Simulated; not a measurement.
# The cost of calculations on Al2P

Al2P has 3 atoms, and is taken here as neutral and with spin multiplicity 4, which need not be its ground state. A run at the CCSD(T)/def2-TZVPP level (126 basis functions) finished in 22 s, on one NVIDIA H100 GPU and 2 threads of an AMD EPYC 7R13 (Zen 3). Every run below took under a minute.

Neighbour distances: Al–P 2.20 Å. Single points, run with an electronic-structure code. Settings: unrestricted.

| Method | Basis | Energy (hartree) | Correlation energy (hartree) | Wall time | Hardware | Notes |
| --- | --- | --- | --- | --- | --- | --- |
| BLYP | cc-pVTZ (102 functions) | −826.12956 | – | 14 s | 1 × NVIDIA H100 + 2 threads, AMD EPYC 7R13 (Zen 3) |  |
| PBE | cc-pVTZ (102 functions) | −825.69448 | – | 25 s | 1 × NVIDIA H100 + 2 threads, AMD EPYC 7R13 (Zen 3) |  |
| r²SCAN | cc-pVTZ (102 functions) | −826.03720 | – | 25 s | 1 × NVIDIA H100 + 2 threads, AMD EPYC 7R13 (Zen 3) |  |
| HF | cc-pVTZ (102 functions) | −824.50931 | – | 20 s | 1 thread, AMD EPYC 7R13 (Zen 3) |  |
| B3LYP | cc-pVTZ (102 functions) | −826.16912 | – | 20 s | 1 × NVIDIA H100 + 2 threads, AMD EPYC 7R13 (Zen 3) |  |
| PBE0 | cc-pVTZ (102 functions) | −825.75864 | – | 18 s | 1 × NVIDIA H100 + 2 threads, AMD EPYC 7R13 (Zen 3) |  |
| ωB97M-V | cc-pVTZ (102 functions) | −826.05015 | – | 31 s | 1 × NVIDIA H100 + 2 threads, AMD EPYC 7R13 (Zen 3) |  |
| B2PLYP | cc-pVTZ (102 functions) | −825.75087 | – | 18 s | 1 × NVIDIA H100 + 2 threads, AMD EPYC 7R13 (Zen 3) | 15 frozen orbitals |
| RPA@PBE | cc-pVTZ (102 functions) | −824.92215 | −0.46336 | 21 s | 1 × NVIDIA H100 + 2 threads, AMD EPYC 7R13 (Zen 3) | 15 frozen orbitals |
| CCSD(T) | def2-TZVPP (126 functions) | −824.75959 | −0.26378 | 22 s | 1 × NVIDIA H100 + 2 threads, AMD EPYC 7R13 (Zen 3) | 15 frozen orbitals |

No ratio to PBE/cc-pVTZ is drawn for the higher levels, because of different settings or searches for a lower state. The T1 diagnostic reaches 0.061, so coupled cluster is less dependable here than usual. A busy host probably lengthened the run of PBE/cc-pVTZ.

The CCSD(T)/def2-TZVPP run was launched with `dft run in.yaml --threads 2 --pin off --events-out ev --progress --plain --max-ram 16896MiB --backend cuda --devices 0, --max-vram 18GiB`.

Each time is the wall time of a single run on a host shared with other jobs, which makes it rough. Other jobs may have used the GPU too. The program was a development build of December 2026, and later builds may differ in speed. Unless noted, its times include a search for a lower state from other starts. Results belong to these settings; their convergence is not shown here.
